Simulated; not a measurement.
Timings for C2H6InO: LDA, CCSD(T) and more

C2H6InO (SMILES [CH2][In]([CH3])[OH]) has 10 atoms, and is taken here as neutral and with spin multiplicity 2. A run at the CCSD(T)/def2-SVP level (98 basis functions) finished in 20 s, on 4 threads of an Arm Neoverse V1.

Neighbour distances: In–O 2.00 Å, In–C 2.11 to 2.13 Å, O–H 0.96 Å, C–H 1.09 Å. Single points, run with an electronic-structure code. Settings: unrestricted; core potential. Each run used 4 threads of an Arm Neoverse V1.

Method      Basis                       Energy (hartree)  Correlation energy (hartree)  Dipole (D)  Wall time  Notes
LDA         def2-TZVPP (227 functions)  −343.56106        –                             –           1.6 s
revPBE-D4   def2-TZVPP (227 functions)  −345.21276        –                             –           2.9 s
B97M-V      def2-TZVPP (227 functions)  −345.17085        –                             –           13 s
r²SCAN-D4   def2-TZVPP (227 functions)  −345.18213        –                             2.18        7.0 s      also forces
HSE06-D4    def2-TZVPP (227 functions)  −345.00633        –                             –           4.9 s
PBE0-D4     def2-TZVPP (227 functions)  −345.01660        –                             –           4.8 s
r²SCAN0-D4  def2-TZVPP (227 functions)  −345.12880        –                             –           8.0 s
PBE-QIDH    def2-TZVPP (227 functions)  −344.78655        –                             –           7.0 s      7 frozen orbitals
MP2         def2-TZVPP (227 functions)  −344.18817        −0.86091                      –           4.7 s      7 frozen orbitals
RPA@PBE     def2-TZVPP (227 functions)  −344.62413        −1.35270                      –           8.0 s      7 frozen orbitals
CCSD(T)     def2-SVP (98 functions)     −343.73023        −0.60181                      –           20 s       7 frozen orbitals

No ratio to LDA/def2-TZVPP is drawn for the higher levels, because of different settings or searches for a lower state.

The CCSD(T)/def2-SVP run was launched with:
    dft run in.yaml --threads 4 --pin off --events-out ev --progress --plain --max-ram 10444MiB

Each time is the wall time of a single run on a host shared with other jobs, which makes it rough. The program was a development build of December 2026, and later builds may differ in speed. Unless noted, its times include a search for a lower state from other starts. The results hold for the settings shown, and need not be converged.
